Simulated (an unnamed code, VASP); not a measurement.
# How long does B3LYP take for CdTe?

The system is a crystal of composition CdTe. A run at the B3LYP level (2 atoms, 6×6×6 k mesh) finished in 17 s in the unnamed code, on 4 threads of an Arm Neoverse V2.

Cell: 2 atoms, space group Fm-3m, edges of 4.533 Å, angles of 60°, 32.92 Å³ per atom. Single points with forces and stress, run with the unnamed code. Settings: a 6×6×6 k mesh; no spin polarisation.
- LDA (plane waves to 420 eV with PAW): 0.59 s on 4 threads of an Arm Neoverse V1; no gap, pressure −8.0 GPa
- PBE (plane waves to 420 eV with PAW): 0.56 s on 4 threads of an Arm Neoverse V1; no gap, pressure −4.4 GPa
- r²SCAN-D4 (plane waves to 500 eV with PAW): 1.4 s on 4 threads of an Arm Neoverse V1; no gap, pressure −6.3 GPa
- HF (plane waves to 420 eV with PAW; also DOS and populations): 23 s on 4 threads of an Arm Neoverse V2; gap 4.24 eV, pressure −2.3 GPa
- B3LYP (plane waves to 420 eV with PAW; also DOS, populations and fields on a grid): 17 s on 4 threads of an Arm Neoverse V2; no gap, pressure −3.4 GPa

No ratio to PBE is drawn for r²SCAN-D4 or B3LYP, since the runs differ in hardware or settings.

Starting cell: 2 atoms, space group Fm-3m, edges of 4.335 Å, angles of 60°, 28.81 Å³ per atom. Relaxation of cell and atoms, run with VASP 6.6.1. Settings: plane waves to 600 eV with PAW (Cd, Te); a 6×6×6 k mesh; no spin polarisation. r²SCAN result: relaxed volume 28.28 Å³/atom, no gap.

The B3LYP run was launched with `dft run input.yaml --threads 4 --pin off --max-ram 8192MiB --backend cpu --events-out ev --progress --plain --runs-dir out`.

Each time is the wall time of a single run on a shared host, where other jobs can slow it. The unnamed code was a development build of December 2026, and later builds may differ in speed. Gaps are read on the k mesh, which can miss the band edges. The results hold for the settings shown, and need not be converged.
